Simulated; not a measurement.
# Timings for CH6Ge2S: r²SCAN, CCSD(T) and more

CH6Ge2S (SMILES [H][Ge-]=[S+][GeH2][CH3]) has 10 atoms, and is taken here as neutral and with spin multiplicity 1. A run at the CCSD(T)/def2-SVP level (126 basis functions) needed 77 s, on 2 threads of an AMD EPYC (Zen 3). Every run below took under five minutes.

Neighbour distances: Ge–S 2.24 to 2.27 Å, Ge–C 1.96 Å, Ge–H 1.54 to 1.61 Å, C–H 1.10 Å. Single points, computed with an electronic-structure code. Each run used 2 threads of an AMD EPYC (Zen 3).

| Method | Basis | Energy (hartree) | Correlation energy (hartree) | Wall time | Notes |
| --- | --- | --- | --- | --- | --- |
| MP2 | def2-TZVPP (253 functions) | −4590.53365 | −0.84836 | 39 s | 24 frozen orbitals |
| CCSD(T) | def2-SVP (126 functions) | −4589.75629 | −0.78324 | 77 s | 24 frozen orbitals |

No ratio is drawn from the two times, since the runs differ in settings.

Another geometry was used too. Neighbour distances: Ge–S 2.22 to 2.23 Å, Ge–C 1.97 Å, Ge–H 1.51 to 1.67 Å, C–H 1.09 Å. Single point, run with an electronic-structure code. Settings: def2-SVP (126 functions); no search from other starts. r²SCAN-D4 took 6.3 s on 2 threads of an AMD EPYC (Zen 3). Result: energy −4593.20187 hartree.

The CCSD(T)/def2-SVP run was launched with `dft run input.yaml --threads 2 --pin off --max-ram 4350MiB --events-out events.jsonl --progress --plain --runs-dir runs`.

Times are wall-clock times, each measured once on a shared host, where other jobs can slow it. The times of the program are those of a development build of December 2026. Unless noted, its times include a search for a lower state from other starts. The results hold for the settings shown, and need not be converged.
